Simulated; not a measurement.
# Timings for C3H4Al: HF and r²SCAN

C3H4Al has 8 atoms, and is taken here with a charge of −1 and with spin multiplicity 1. A run at the r²SCAN-D4/def2-SVPD level (116 basis functions) took 3.3 s, on 2 threads of an Intel Xeon at 2.5 GHz (Skylake/Cascade Lake). Every run below took under ten seconds.

Neighbour distances: Al–C 1.91 to 2.20 Å, C–C 1.41 Å, Al–H 1.65 Å, C–H 1.09 to 1.10 Å. Single points, run with an electronic-structure code. Hardware for each run: 2 threads of an Intel Xeon at 2.5 GHz (Skylake/Cascade Lake).

| Method | Basis | Energy (hartree) | HOMO–LUMO gap (eV) | Wall time | Notes |
| --- | --- | --- | --- | --- | --- |
| r²SCAN-D4 | def2-SVPD (116 functions) | −358.81555 | 1.26 | 3.3 s | no search from other starts |
| HF | STO-3G (28 functions) | −353.18559 | – | 0.35 s |  |

No ratio is drawn from the two times, since the runs differ in settings. The highest filled level lies above zero in at least one run, where the extra charge is then held only by the finite basis.

The r²SCAN-D4/def2-SVPD run was launched with `dft run input.yaml --threads 2 --pin off --max-ram 4350MiB --events-out events.jsonl --progress --plain --runs-dir runs`.

Each time is the wall time of a single run on a host shared with other jobs, which makes it rough. The program was a development build of December 2026, and later builds may differ in speed. Unless noted, its times include a search for a lower state from other starts. Results belong to these settings; their convergence is not shown here.
